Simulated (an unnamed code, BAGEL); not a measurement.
# What HF and LC-ωPBE cost for GaPH4S

GaPH4S has 7 atoms, and is taken here with a charge of +1 and with spin multiplicity 2. A run at the LC-ωPBE/def2-mTZVPP level (110 basis functions) finished in 1.3 s in the unnamed code, on 2 threads of an AMD EPYC 9R45 (Zen 5). Every run below took under ten seconds.

Neighbour distances include: Ga–P 2.36 Å, P–S 2.14 Å, Ga–H 1.58 to 1.59 Å, S–H 1.33 Å. Single point, computed with BAGEL 1.2.2. Settings: 6-31G* (76 functions); unrestricted; density fitting with qzvpp-jkfit. HF took 9.6 s on 1 thread of an Arm Neoverse V2. Result: energy −2663.18900 hartree.

Another geometry was used too. Neighbour distances include: Ga–S 2.51 Å, Ga–P 2.38 Å, P–S 2.21 Å, Ga–H 1.58 to 1.60 Å. The geometry need not be a minimum. Single point, run with the unnamed code. Settings: def2-mTZVPP (110 functions); unrestricted; density fitting. LC-ωPBE took 1.3 s on 2 threads of an AMD EPYC 9R45 (Zen 5). Result: energy −2666.01817 hartree.

The LC-ωPBE/def2-mTZVPP run was launched with `dft run in.yaml --threads 2 --pin off --events-out ev --progress --plain --max-ram 4352MiB`.

Times are wall-clock times, each measured once on a host shared with other jobs, which makes it rough. The unnamed code was a development build of December 2026, and later builds may differ in speed. Unless noted, its times include a search for a lower state from other starts. The results hold for the settings shown, and need not be converged.
